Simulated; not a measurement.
# Timings for C5H9NS: HF and r²SCAN

C5H9NS (SMILES CSC1CC=NC1) has 16 atoms, and is taken here as neutral and with spin multiplicity 1. A run at the r²SCAN-D4/def2-SVP level (147 basis functions) needed 2.0 s, on 4 threads of an Arm Neoverse V2. Every run below took under ten seconds.

Neighbour distances: C–S 1.82 to 1.83 Å, C–N 1.26 to 1.44 Å, C–C 1.50 to 1.55 Å, C–H 1.08 to 1.09 Å. Single points, computed with an electronic-structure code. Hardware for each run: 4 threads of an Arm Neoverse V2.

| Method | Basis | Energy (hartree) | Wall time | Notes |
| --- | --- | --- | --- | --- |
| r²SCAN-D4 | def2-SVP (147 functions) | −648.38073 | 2.0 s | no search from other starts |
| HF | STO-3G (48 functions) | −639.18095 | 0.18 s |  |

No ratio is drawn from the two times, since the runs differ in settings.

The r²SCAN-D4/def2-SVP run was launched with `dft run input.yaml --threads 4 --pin off --max-ram 7830MiB --events-out events.jsonl --progress --plain --runs-dir runs`.

Each time is the wall time of a single run on a host shared with other jobs, which makes it rough. The times of the program are those of a development build of December 2026. Unless noted, its times include a search for a lower state from other starts. The results hold for the settings shown, and need not be converged.
